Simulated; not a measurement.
# Al2N2H4F4: results and run times by method

Al2N2H4F4 has 12 atoms, and is taken here with a charge of +1 and with spin multiplicity 2. A run at the ωB97/6-31G level (88 basis functions) needed 33 s, on 4 threads of an Arm Neoverse V1. Every run below took under a minute.

Neighbour distances: Al–Al 2.75 Å, Al–F 1.65 Å, Al–N 1.93 Å, N–H 1.01 Å. Single points with forces, computed with an electronic-structure code. Each one ran with 4 threads of an Arm Neoverse V1.
- BLYP (cc-pVDZ, 140 functions; unrestricted): 17 s; energy −996.13871 hartree
- ωB97 (6-31G, 88 functions; restricted open-shell): 33 s; energy −995.87594 hartree

No ratio is drawn from the two times, since the runs differ in settings.

The ωB97/6-31G run was launched with `dft run in.yaml --threads 4 --pin off --events-out ev --progress --plain --max-ram 11315MiB`.

Each time is the wall time of a single run on a host shared with other jobs, which makes it rough. The times of the program are those of a development build of December 2026. Unless noted, its times include a search for a lower state from other starts. Results belong to these settings; their convergence is not shown here.
